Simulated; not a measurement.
# Timings for Al4: PBE, CCSD(T) and more

Al4 has 4 atoms, and is taken here as neutral and with spin multiplicity 5, which need not be its ground state. A run at the CCSD(T)/def2-TZVPP level (168 basis functions) needed 11 s, on 4 threads of an Arm Neoverse V2, building on an earlier run.

Neighbour distances: Al–Al 2.61 to 2.71 Å. Single points, run with an electronic-structure code. Settings: unrestricted; no search from other starts; started from an earlier run. Each run used 4 threads of an Arm Neoverse V2.

| Method | Basis | Energy (hartree) | Correlation energy (hartree) | Wall time | Notes |
| --- | --- | --- | --- | --- | --- |
| PBE-D4 | def2-TZVP (148 functions) | −969.14106 | – | 2.0 s |  |
| r²SCAN-D4 | def2-TZVP (148 functions) | −969.55350 | – | 6.0 s |  |
| HF | def2-TZVP (148 functions) | −967.60316 | – | 3.4 s |  |
| CAM-B3LYP-D4 | def2-TZVP (148 functions) | −969.64446 | – | 3.4 s |  |
| PBE0-D4 | def2-TZVP (148 functions) | −969.21630 | – | 2.9 s |  |
| r²SCAN0-D4 | def2-TZVP (148 functions) | −969.53177 | – | 6.5 s |  |
| PBE-QIDH | def2-TZVP (148 functions) | −968.83467 | – | 5.5 s | 20 frozen orbitals |
| MP2 | def2-TZVP (148 functions) | −967.84403 | −0.24086 | 1.9 s | 20 frozen orbitals |
| RPA@PBE | def2-TZVP (148 functions) | −968.03634 | −0.47872 | 2.9 s | 20 frozen orbitals |
| CCSD(T) | def2-TZVPP (168 functions) | −967.90100 | −0.29771 | 11 s | 20 frozen orbitals |

No ratio to PBE-D4/def2-TZVP is drawn for the higher levels, because of different settings or a start from an earlier run.

The CCSD(T)/def2-TZVPP run was launched with `dft run in.yaml --threads 4 --pin off --events-out ev --progress --plain --max-ram 3916MiB`.

Each time is the wall time of a single run on a host shared with other jobs, which makes it rough. The times of the program are those of a development build of December 2026. The results hold for the settings shown, and need not be converged.
